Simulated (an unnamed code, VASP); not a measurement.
# What PBE and r²SCAN cost for Mo2Br

The system is a crystal of composition Mo2Br. A relaxation of cell and atoms at the r²SCAN level (6 atoms, 4×4×4 k mesh) needed 5.8 min in VASP, with 1 MPI rank on an Intel Xeon 6975P-C (Granite Rapids).

Starting cell: 6 atoms, space group Fd-3m, edges of 5.525 Å, angles of 60°, 19.87 Å³ per atom. Relaxation of cell and atoms, run with VASP 6.6.1. Settings: plane waves to 600 eV with PAW (Br, Mo_sv); a 4×4×4 k mesh; no spin polarisation. r²SCAN took 5.8 min with 1 MPI rank on an Intel Xeon 6975P-C (Granite Rapids). Result: relaxed volume 18.37 Å³/atom, no gap.

The time of r²SCAN includes a first step with PBE, which took 26 s.

Starting cell: 6 atoms, space group Fd-3m, edges of 5.700 Å, angles of 60°, 21.82 Å³ per atom. Relaxation of cell and atoms, computed with the unnamed code. Further output: populations. Settings: plane waves to 420 eV with PAW; a 4×4×4 k mesh; spin-polarised; PBE. Result: relaxed volume 18.43 Å³/atom, no gap.

Each step of the r²SCAN run was launched with `mpirun -np 1 vasp_std > vasp.out`.

Each time is the wall time of a single run on a host shared with other jobs, which makes it rough. The unnamed code was a development build of December 2026. Some runs may not have reached the lowest state. Results belong to these settings; their convergence is not shown here.
